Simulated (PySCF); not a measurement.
CH8BOPSi: results and run times by method

CH8BOPSi (SMILES BP[SiH2]OC) has 13 atoms, and is taken here as neutral and with spin multiplicity 1. An NMR calculation at the B3LYP/pcSseg-1 level (139 basis functions) took 7.6 s in PySCF, on 1 thread of an Arm Neoverse V2.

Neighbour distances include: Si–P 2.23 Å, Si–O 1.66 Å, B–P 1.85 Å, C–O 1.40 Å. NMR calculations, computed with PySCF 2.14.0 (with in-house routines). Settings: pcSseg-1 (139 functions); density fitting.

Method  Mean C shielding (ppm)  Mean H shielding (ppm)  HOMO–LUMO gap (eV)  Wall time  Hardware
B97-D   122.3                   26.25                   3.89                12 s       1 thread, Arm Neoverse V2
PBE     122.6                   25.82                   3.78                13 s       1 thread, Arm Neoverse V2
B3LYP   123.0                   26.24                   5.29                7.6 s      1 thread, Arm Neoverse V2
PBE0    129.0                   26.04                   5.68                11 s       1 thread, Arm Neoverse V1

At the same numerical settings on the same kind of machine, B3LYP took about 0.60 times as long as PBE. A ratio under one can come from fewer iterations or a quieter host. No ratio to PBE is drawn for PBE0, since the runs differ in hardware.

Each time is the wall time of a single run on a shared host, where other jobs can slow it. Results belong to these settings; their convergence is not shown here.
